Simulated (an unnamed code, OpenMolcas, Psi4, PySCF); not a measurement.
# What CCSD(T) cost for CH4BFO

CH4BFO has 8 atoms, and is taken here as neutral and with spin multiplicity 1. A run at the CCSD(T)/def2-TZVPP level (180 basis functions) took 28 s in the unnamed code, on 2 threads of an Intel Xeon Platinum 8488C (Sapphire Rapids).

Neighbour distances include: B–F 1.33 Å, C–O 1.41 Å, B–C 1.56 Å, O–H 0.96 Å. Single points, run with the unnamed code. Each one ran with 2 threads of an Intel Xeon Platinum 8488C (Sapphire Rapids).

| Method | Basis | Energy (hartree) | Correlation energy (hartree) | HOMO–LUMO gap (eV) | Dipole (D) | Wall time | Notes |
| --- | --- | --- | --- | --- | --- | --- | --- |
| LDA | def2-TZVPP (180 functions) | −238.72710 | – | 4.64 | – | 0.70 s |  |
| revPBE-D4 | def2-TZVPP (180 functions) | −240.49973 | – | 4.85 | – | 1.1 s |  |
| B97M-V | def2-TZVPP (180 functions) | −240.51798 | – | 5.65 | – | 4.2 s |  |
| r²SCAN-D4 | def2-TZVPP (180 functions) | −240.44632 | – | 5.57 | 1.94 | 2.3 s | also forces |
| CAM-B3LYP-D4 | def2-TZVPP (180 functions) | −240.48848 | – | 10.14 | – | 1.7 s |  |
| HSE06-D4 | def2-TZVPP (180 functions) | −240.29741 | – | 6.75 | – | 1.6 s |  |
| PBE0-D4 | def2-TZVPP (180 functions) | −240.30929 | – | 7.55 | – | 1.5 s |  |
| B2PLYP | def2-TZVPP (180 functions) | −240.40481 | – | – | – | 2.6 s | 4 frozen orbitals |
| MP2 | def2-QZVPP (348 functions) | −240.15899 | −0.81959 | – | – | 9.5 s | 4 frozen orbitals |
| RPA@PBE | def2-TZVPP (180 functions) | −240.48703 | −1.20181 | – | – | 2.7 s | 4 frozen orbitals |
| CCSD(T) | def2-TZVPP (180 functions) | −240.13570 | −0.80752 | – | – | 28 s | 4 frozen orbitals |

On like hardware and at like settings, B2PLYP/def2-TZVPP took about 2.4 times as long as revPBE-D4/def2-TZVPP, RPA@PBE/def2-TZVPP about 2.4 times and CCSD(T)/def2-TZVPP about 25 times. No ratio to revPBE-D4/def2-TZVPP is drawn for r²SCAN-D4/def2-TZVPP or MP2/def2-QZVPP, since the runs differ in settings.

Another geometry was used too. Neighbour distances include: C–O 1.41 Å, B–F 1.32 Å, B–C 1.56 Å, O–H 0.96 Å. Single points, computed with Psi4 1.11. Settings: def2-SVPD (118 functions).

| Method | Energy (hartree) | Correlation energy (hartree) | HOMO–LUMO gap (eV) | Dipole (D) | Hardware | Notes |
| --- | --- | --- | --- | --- | --- | --- |
| PBE | −240.02715 | – | 5.00 | 2.62 | 1 thread, Intel Xeon 6975P-C (Granite Rapids) |  |
| ωB97X-V | −240.22334 | – | 12.56 | 2.78 | 1 thread, AMD EPYC 7571 |  |
| DSD-PBEP86 | −239.85626 | – | – | – | 1 thread, AMD EPYC 7571 | 4 frozen orbitals; density fitting for correlation |
| MP3 | −239.69018 | −0.64043 | – | – | 1 thread, AMD EPYC 7571 | 4 frozen orbitals |

No ratio to PBE is drawn for ωB97X-V, DSD-PBEP86 or MP3, since the runs differ in hardware or settings.

The geometry is the same as just above. Single points, run with PySCF 2.14.0.

| Method | Basis | Energy (hartree) | Correlation energy (hartree) | HOMO–LUMO gap (eV) | Dipole (D) | Hardware | Notes |
| --- | --- | --- | --- | --- | --- | --- | --- |
| PBE | def2-SVPD (118 functions) | −240.02715 | – | 5.00 | 2.62 | 1 thread, Arm Neoverse V1 |  |
| r²SCAN | def2-SVPD (118 functions) | −240.17122 | – | 5.80 | 2.69 | 1 thread, Arm Neoverse V1 |  |
| B3LYP | def2-SVPD (118 functions) | −240.30775 | – | 7.21 | 2.75 | 1 thread, Arm Neoverse V1 |  |
| MP2 | STO-3G (24 functions) | −236.15989 | −0.14231 | – | – | 1 thread, Intel Xeon at 2.7 GHz | 4 frozen orbitals; also forces |
| CCSD(T) | def2-SVPD (118 functions) | −239.71756 | −0.66780 | – | – | 1 thread, Arm Neoverse V1 | 4 frozen orbitals |

The geometry is the same as just above. Single points, run with OpenMolcas 26.06. Settings: def2-SVPD (118 functions). Each one ran with 1 thread of an Arm Neoverse V2.

| Method | Energy (hartree) | Correlation energy (hartree) | HOMO–LUMO gap (eV) | Dipole (D) | Notes |
| --- | --- | --- | --- | --- | --- |
| PBE | −240.02715 | – | 5.00 | 2.62 | also forces |
| r²SCAN | −240.17122 | – | 5.80 | 2.69 | also forces |
| HF | −239.04976 | – | 14.59 | 3.05 | also forces |
| B3LYP | −240.30775 | – | 7.21 | 2.75 | also forces |
| B2PLYP | −240.09014 | – | – | – | 4 frozen orbitals |
| MP2 | −239.67007 | −0.62031 | – | – | 4 frozen orbitals |
| CCSD(T) | −239.71756 | −0.66780 | – | – | 4 frozen orbitals; Cholesky decomposition |

The CCSD(T)/def2-TZVPP run was launched with `dft run in.yaml --threads 2 --pin off --events-out ev --progress --plain --max-ram 4352MiB`.

Each time is the wall time of a single run on a host shared with other jobs, which makes it rough. The unnamed code was a development build of December 2026, and later builds may differ in speed. Unless noted, its times include a search for a lower state from other starts. Results belong to these settings; their convergence is not shown here.
